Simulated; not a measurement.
# The cost of calculations on GaNH4

GaNH4 has 6 atoms, and is taken here with a charge of +1 and with spin multiplicity 2. A run at the CCSDT(Q)/cc-pVTZ level (129 basis functions) finished in 54 s, on one NVIDIA H100 GPU and 2 threads of an AMD EPYC 7R13 (Zen 3).

Neighbour distances: Ga–N 1.81 Å, Ga–H 1.56 Å, N–H 1.01 Å. Single points, run with an electronic-structure code. Settings: cc-pVTZ (129 functions); unrestricted.

| Method | Energy (hartree) | Correlation energy (hartree) | Wall time | Hardware | Notes |
| --- | --- | --- | --- | --- | --- |
| PBE | −1981.34696 | – | 34 s | 1 × NVIDIA H100 + 2 threads, AMD EPYC 7R13 (Zen 3) |  |
| r²SCAN | −1981.67413 | – | 9.0 s | 1 × NVIDIA H100 + 2 threads, AMD EPYC 7R13 (Zen 3) | also forces |
| HF | −1979.79214 | – | 8.5 s | 1 thread, AMD EPYC 7R13 (Zen 3) |  |
| B3LYP | −1981.77024 | – | 16 s | 1 × NVIDIA H100 + 2 threads, AMD EPYC 7R13 (Zen 3) |  |
| PBE0 | −1981.39602 | – | 9.5 s | 1 × NVIDIA H100 + 2 threads, AMD EPYC 7R13 (Zen 3) | also forces |
| ωB97X-V | −1981.51896 | – | 28 s | 1 × NVIDIA H100 + 2 threads, AMD EPYC 7R13 (Zen 3) |  |
| B2PLYP | −1981.25512 | – | 21 s | 1 × NVIDIA H100 + 2 threads, AMD EPYC 7R13 (Zen 3) | 15 frozen orbitals |
| RPA@PBE | −1980.23374 | −0.51905 | 28 s | 1 × NVIDIA H100 + 2 threads, AMD EPYC 7R13 (Zen 3) | 15 frozen orbitals |
| CCSD(T) | −1980.07540 | −0.28324 | 13 s | 1 × NVIDIA H100 + 2 threads, AMD EPYC 7R13 (Zen 3) | 15 frozen orbitals; also forces |
| CCSDT(Q) | −1980.07627 | −0.28410 | 54 s | 1 × NVIDIA H100 + 2 threads, AMD EPYC 7R13 (Zen 3) | 15 frozen orbitals |

No ratio to PBE is drawn for the higher levels, because of different settings or searches for a lower state. CCSDT(Q) lies 0.87 millihartree below CCSD(T).

The CCSDT(Q) run was launched with `dft run in.yaml --threads 2 --pin off --events-out ev --progress --plain --max-ram 24576MiB --backend cuda --devices 0, --max-vram 18GiB`.

Each time is the wall time of a single run on a shared host, where other jobs can slow it. Other jobs may have used the GPU too. The times of the program are those of a development build of December 2026. Unless noted, its times include a search for a lower state from other starts. Results belong to these settings; their convergence is not shown here.
